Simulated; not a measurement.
# How long does CCSD(T) take for C2H7BS?

C2H7BS has 11 atoms, and is taken here as neutral and with spin multiplicity 1. A run at the CCSD(T)/def2-TZVPP level (233 basis functions) took 7.3 min, on 2 threads of an Arm Neoverse V2. Every run below took under ten minutes.

Neighbour distances include: C–S 1.80 to 1.83 Å, B–S 2.02 Å, B–C 1.56 Å, C–H 1.09 Å. Single points, run with an electronic-structure code. Each run used 2 threads of an Arm Neoverse V2.

| Method | Basis | Energy (hartree) | Correlation energy (hartree) | HOMO–LUMO gap (eV) | Dipole (D) | Wall time | Notes |
| --- | --- | --- | --- | --- | --- | --- | --- |
| BLYP-D4 | def2-TZVPP (233 functions) | −503.44890 | – | 5.73 | – | 2.9 s |  |
| revPBE-D4 | def2-TZVPP (233 functions) | −503.42689 | – | 5.80 | – | 2.9 s |  |
| B97M-V | def2-TZVPP (233 functions) | −503.41633 | – | 6.35 | – | 14 s |  |
| r²SCAN-D4 | def2-TZVPP (233 functions) | −503.40971 | – | 6.32 | 2.90 | 7.0 s | also forces |
| HSE06-D4 | def2-TZVPP (233 functions) | −503.22039 | – | 7.18 | – | 4.2 s |  |
| PBE0-D4 | def2-TZVPP (233 functions) | −503.23554 | – | 7.96 | – | 3.9 s |  |
| ωB97X-V | def2-TZVPP (233 functions) | −503.41548 | – | 12.39 | – | 10 s |  |
| B2PLYP | def2-TZVPP (233 functions) | −503.26735 | – | – | – | 7.0 s | 8 frozen orbitals |
| MP2 | def2-QZVPP (451 functions) | −502.76293 | −0.69384 | – | – | 31 s | 8 frozen orbitals |
| RPA@PBE | def2-TZVPP (233 functions) | −503.12870 | −1.11893 | – | – | 7.0 s | 8 frozen orbitals |
| CCSD(T) | def2-TZVPP (233 functions) | −502.78069 | −0.72799 | – | – | 7.3 min | 8 frozen orbitals |

On like hardware and at like settings, B2PLYP/def2-TZVPP took about 2.5 times as long as BLYP-D4/def2-TZVPP, RPA@PBE/def2-TZVPP about 2.5 times and CCSD(T)/def2-TZVPP about 150 times. No ratio to BLYP-D4/def2-TZVPP is drawn for r²SCAN-D4/def2-TZVPP or MP2/def2-QZVPP, since the runs differ in settings.

The CCSD(T)/def2-TZVPP run was launched with `dft run in.yaml --threads 2 --pin off --events-out ev --progress --plain --max-ram 4352MiB`.

Each time is the wall time of a single run on a host shared with other jobs, which makes it rough. The program was a development build of December 2026, and later builds may differ in speed. Unless noted, its times include a search for a lower state from other starts. Results belong to these settings; their convergence is not shown here.
